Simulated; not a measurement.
# CH3ClFNOSi: results and run times by method

CH3ClFNOSi (SMILES NC(=O)[SiH](F)Cl) has 9 atoms, and is taken here as neutral and with spin multiplicity 1. A run at the CCSD(T)/def2-TZVPP level (250 basis functions) needed 3.3 min, on 4 threads of an Arm Neoverse V2. Every run below took under five minutes.

Neighbour distances include: Si–Cl 2.03 Å, Si–F 1.60 Å, Si–C 1.90 Å, C–O 1.22 Å. Single points, computed with an electronic-structure code. Hardware for each run: 4 threads of an Arm Neoverse V2.

| Method | Basis | Energy (hartree) | Correlation energy (hartree) | HOMO–LUMO gap (eV) | Dipole (D) | Wall time | Notes |
| --- | --- | --- | --- | --- | --- | --- | --- |
| PBE-D4 | def2-TZVPP (250 functions) | −1019.08872 | – | 4.15 | 2.89 | 2.3 s | also forces |
| r²SCAN-D4 | def2-TZVPP (250 functions) | −1019.52010 | – | 4.61 | 2.96 | 4.4 s | also forces |
| B3LYP-D4 | def2-TZVPP (250 functions) | −1019.74853 | – | 6.19 | 2.91 | 4.6 s | also forces |
| PBE0-D4 | def2-TZVPP (250 functions) | −1019.15049 | – | 6.64 | – | 2.9 s |  |
| ωB97X-V | def2-TZVPP (250 functions) | −1019.49699 | – | 11.34 | – | 7.5 s |  |
| B2PLYP | def2-TZVPP (250 functions) | −1019.27855 | – | – | – | 5.5 s | 14 frozen orbitals |
| MP2 | def2-QZVPP (458 functions) | −1018.35436 | −1.24240 | – | – | 20 s | 14 frozen orbitals |
| CCSD(T) | def2-TZVPP (250 functions) | −1018.29876 | −1.22127 | – | – | 3.3 min | 14 frozen orbitals |

At the same numerical settings on the same kind of machine, r²SCAN-D4/def2-TZVPP took about 1.9 times as long as PBE-D4/def2-TZVPP, and B3LYP-D4/def2-TZVPP about 2.0 times. No ratio to PBE-D4/def2-TZVPP is drawn for the other higher levels, since the runs differ in settings.

The CCSD(T)/def2-TZVPP run was launched with `dft run in.yaml --threads 4 --pin off --events-out ev --progress --plain --max-ram 10444MiB`.

Times are wall-clock times, each measured once on a shared host, where other jobs can slow it. The program was a development build of December 2026, and later builds may differ in speed. Unless noted, its times include a search for a lower state from other starts. Results belong to these settings; their convergence is not shown here.
